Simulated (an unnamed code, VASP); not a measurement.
# The cost of calculations on Li3CuS2

The system is a crystal of composition Li3CuS2. A relaxation of cell and atoms at the r²SCAN+rVV10 level (12 atoms, 4×4×4 k mesh) finished in 43 s in the unnamed code, on 4 threads of an Arm Neoverse V1.

Starting cell: 12 atoms, space group R-3c, edges of 6.342 Å, angles of 62.4°, 15.83 Å³ per atom. Relaxation of cell and atoms, run with the unnamed code. Further output: fields on a grid. Settings: plane waves to 500 eV with PAW; a 4×4×4 k mesh; no spin polarisation. r²SCAN+rVV10 took 43 s on 4 threads of an Arm Neoverse V1. Result: relaxed volume 15.98 Å³/atom, gap 3.06 eV.

Starting cell: 12 atoms, space group R-3c, edges of 6.410 Å, angles of 62.4°, 16.34 Å³ per atom. Relaxation of cell and atoms, computed with VASP 6.6.1. Settings: plane waves to 750 eV with PAW (Cu, Li_sv, S); a 4×4×4 k mesh; no spin polarisation; PBEsol. Result: relaxed volume 15.81 Å³/atom, gap 2.64 eV.

The r²SCAN+rVV10 run was launched with `dft run input.yaml --threads 4 --pin off --max-ram 4608MiB --backend cpu --events-out ev --progress --plain --runs-dir out`.

Each time is the wall time of a single run on a host shared with other jobs, which makes it rough. The times of the unnamed code are those of a development build of December 2026. Gaps are read on the k mesh, which can miss the band edges. The results hold for the settings shown, and need not be converged.
